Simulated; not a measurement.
# Y15SiO24: results and run times by method

The system is a supercell of composition Y15SiO24. A run at the HSE06 level (40 atoms, 1×1×1 shifted k mesh) finished in 2.5 min, on 8 threads of an Arm Neoverse V2, building on an earlier run.

Cell: 40 atoms, edges of 9.229 Å, angles of 109.5°, 15.13 Å³ per atom. Single points with forces, computed with an electronic-structure code. Settings: a 1×1×1 shifted k mesh; spin-polarised; total moment held. Each one ran with 8 threads of an Arm Neoverse V2.
- LDA (plane waves to 420 eV with PAW (an earlier set)): 14 s; gap 0.96 eV, largest force 0.209 eV/Å, net moment 1.00 μB
- PBE (plane waves to 550 eV with PAW (an earlier set)): 16 s; gap 1.40 eV, largest force 0.007 eV/Å, net moment 1.00 μB
- r²SCAN (plane waves to 500 eV with PAW (an earlier set)): 26 s; gap 2.16 eV, largest force 0.390 eV/Å, net moment 1.00 μB
- HSE06 (plane waves to 420 eV with PAW (an earlier set); started from an earlier run; also populations, field gradients and analysis of states): 2.5 min; gap 2.72 eV, largest force 0.454 eV/Å, net moment 1.00 μB

No ratio to PBE is drawn for r²SCAN or HSE06, since the runs differ in settings. The gap is 1.76 eV wider with HSE06 than with LDA.

The HSE06 run was launched with `dft run input.yaml --threads 8 --pin off --max-ram 18841MiB --backend cpu --events-out ev --progress --plain --runs-dir out`.

Each time is the wall time of a single run on a host shared with other jobs, which makes it rough. The program was a development build of December 2026, and later builds may differ in speed. With spin, its times can include a search for a lower state. Gaps lie between the cell's highest filled and lowest empty level on the k mesh. The 1×1×1 mesh is coarse, and a denser one would cost more. Results belong to these settings; their convergence is not shown here.
